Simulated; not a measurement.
What BLYP and CCSD(T) cost for SnSi3H9O12Cl

SnSi3H9O12Cl (SMILES O[Si](O)(O)[O][Sn]([Cl])([O][Si](O)(O)O)[O][Si](O)(O)O) has 26 atoms, and is taken here as neutral and with spin multiplicity 1. A run at the CCSD(T)/def2-SVP level (311 basis functions) finished in 18 s, on one NVIDIA H100 GPU and 11 threads of an AMD EPYC 7R13 (Zen 3). Every run below took under a minute.

Neighbour distances: Sn–Cl 2.29 Å, Sn–O 1.91 to 1.94 Å, Si–O 1.61 to 1.66 Å, O–H 0.96 to 0.97 Å. Single points, run with an electronic-structure code. Settings: core potential. Hardware for each run: one NVIDIA H100 GPU and 11 threads of an AMD EPYC 7R13 (Zen 3).

Method        Basis                       Energy (hartree)  Correlation energy (hartree)  HOMO–LUMO gap (eV)  Dipole (D)  Wall time  Notes
BLYP-D4       def2-TZVPP (716 functions)  −2452.21684       –                             4.02                –           3.2 s
revPBE-D4     def2-TZVPP (716 functions)  −2451.86673       –                             4.13                –           3.6 s
B97M-V        def2-TZVPP (716 functions)  −2451.75666       –                             4.82                –           4.3 s
r²SCAN-D4     def2-TZVPP (716 functions)  −2451.93182       –                             4.70                1.12        4.4 s      also forces
CAM-B3LYP-D4  def2-TZVPP (716 functions)  −2452.15697       –                             9.31                –           6.0 s
HSE06-D4      def2-TZVPP (716 functions)  −2450.85010       –                             6.00                –           3.9 s
PBE0-D4       def2-TZVPP (716 functions)  −2450.91901       –                             6.78                –           3.3 s
B2PLYP        def2-TZVPP (716 functions)  −2451.11777       –                             –                   –           6.0 s      36 frozen orbitals
MP2           def2-TZVPP (716 functions)  −2448.25013       −3.69193                      –                   –           3.7 s      36 frozen orbitals
RPA@PBE       def2-TZVPP (716 functions)  −2449.87237       −5.54808                      –                   –           7.0 s      36 frozen orbitals
CCSD(T)       def2-SVP (311 functions)    −2445.69494       −2.84221                      –                   –           18 s       36 frozen orbitals

No ratio to BLYP-D4/def2-TZVPP is drawn for the higher levels, because of different settings or a GPU on a shared host.

The CCSD(T)/def2-SVP run was launched with:
    dft run in.yaml --threads 11 --pin off --events-out ev --progress --plain --max-ram 174080MiB --backend cuda --devices 0, --max-vram 75GiB

Each time is the wall time of a single run on a host shared with other jobs, which makes it rough. The program was a development build of December 2026, and later builds may differ in speed. Unless noted, its times include a search for a lower state from other starts. Results belong to these settings; their convergence is not shown here.
